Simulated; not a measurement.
# CH5Cl2Si2 at 2 levels of theory: results, times and hardware

CH5Cl2Si2 has 10 atoms, and is taken here with a charge of +1 and with spin multiplicity 1. A run at the r²SCAN-D4/def2-SVP level (111 basis functions) needed 1.1 s, on 2 threads of an Intel Xeon 6975P-C (Granite Rapids). Every run below took under ten seconds.

Neighbour distances: Si–Cl 1.97 to 2.32 Å, Si–C 1.88 Å, Si–H 1.46 Å, C–H 1.09 Å. Single points, run with an electronic-structure code. Hardware for each run: 2 threads of an Intel Xeon 6975P-C (Granite Rapids).
- r²SCAN-D4 (def2-SVP, 111 functions; no search from other starts): 1.1 s; energy −1539.65055 hartree, HOMO–LUMO gap 3.65 eV
- HF (STO-3G, 46 functions): 0.16 s; energy −1520.61790 hartree

No cost ratio is given, since the runs differ in settings.

The r²SCAN-D4/def2-SVP run was launched with `dft run input.yaml --threads 2 --pin off --max-ram 4350MiB --events-out events.jsonl --progress --plain --runs-dir runs`.

Times are wall-clock times, each measured once on a host shared with other jobs, which makes it rough. The program was a development build of December 2026, and later builds may differ in speed. Unless noted, its times include a search for a lower state from other starts. The results hold for the settings shown, and need not be converged.
